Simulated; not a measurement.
# What LDA and CCSD(T) cost for CH6AlBO

CH6AlBO (SMILES [CH3][AlH][BH]O) has 10 atoms, and is taken here as neutral and with spin multiplicity 1. A run at the CCSD(T)/def2-TZVPP level (219 basis functions) took 85 s, on 2 threads of an Arm Neoverse V1. Every run below took under five minutes.

Neighbour distances include: Al–C 1.96 Å, Al–B 2.17 Å, B–O 1.36 Å, Al–H 1.60 Å. Single points, run with an electronic-structure code. Each one ran with 2 threads of an Arm Neoverse V1.

| Method | Basis | Energy (hartree) | Correlation energy (hartree) | HOMO–LUMO gap (eV) | Dipole (D) | Wall time | Notes |
| --- | --- | --- | --- | --- | --- | --- | --- |
| LDA | def2-TZVPP (219 functions) | −382.00866 | – | 2.57 | – | 1.5 s |  |
| BLYP-D4 | def2-TZVPP (219 functions) | −384.25991 | – | 2.75 | – | 2.6 s |  |
| B97M-V | def2-TZVPP (219 functions) | −384.22806 | – | 3.03 | – | 11 s |  |
| r²SCAN-D4 | def2-TZVPP (219 functions) | −384.18653 | – | 3.14 | 1.80 | 6.0 s | also forces |
| HSE06-D4 | def2-TZVPP (219 functions) | −384.00160 | – | 3.94 | – | 3.5 s |  |
| PBE0-D4 | def2-TZVPP (219 functions) | −384.01613 | – | 4.71 | – | 3.3 s |  |
| r²SCAN0-D4 | def2-TZVPP (219 functions) | −384.16724 | – | 4.97 | – | 6.0 s |  |
| PBE-QIDH | def2-TZVPP (219 functions) | −383.90288 | – | – | – | 6.5 s | 8 frozen orbitals |
| MP2 | def2-SVPD (135 functions) | −383.63654 | −0.50307 | – | – | 12 s | 8 frozen orbitals; scalar-relativistic; also forces |
| RPA@PBE | def2-TZVPP (219 functions) | −383.89408 | −1.02890 | – | – | 8.0 s | 8 frozen orbitals |
| CCSD(T) | def2-TZVPP (219 functions) | −383.57208 | −0.66312 | – | – | 85 s | 8 frozen orbitals |

With matching settings and hardware, PBE-QIDH/def2-TZVPP took about 4.3 times as long as LDA/def2-TZVPP, RPA@PBE/def2-TZVPP about 5.3 times and CCSD(T)/def2-TZVPP about 56 times. No ratio to LDA/def2-TZVPP is drawn for r²SCAN-D4/def2-TZVPP or MP2/def2-SVPD, since the runs differ in settings.

The CCSD(T)/def2-TZVPP run was launched with `dft run in.yaml --threads 2 --pin off --events-out ev --progress --plain --max-ram 4352MiB`.

Each time is the wall time of a single run on a shared host, where other jobs can slow it. The program was a development build of December 2026, and later builds may differ in speed. Unless noted, its times include a search for a lower state from other starts. Results belong to these settings; their convergence is not shown here.
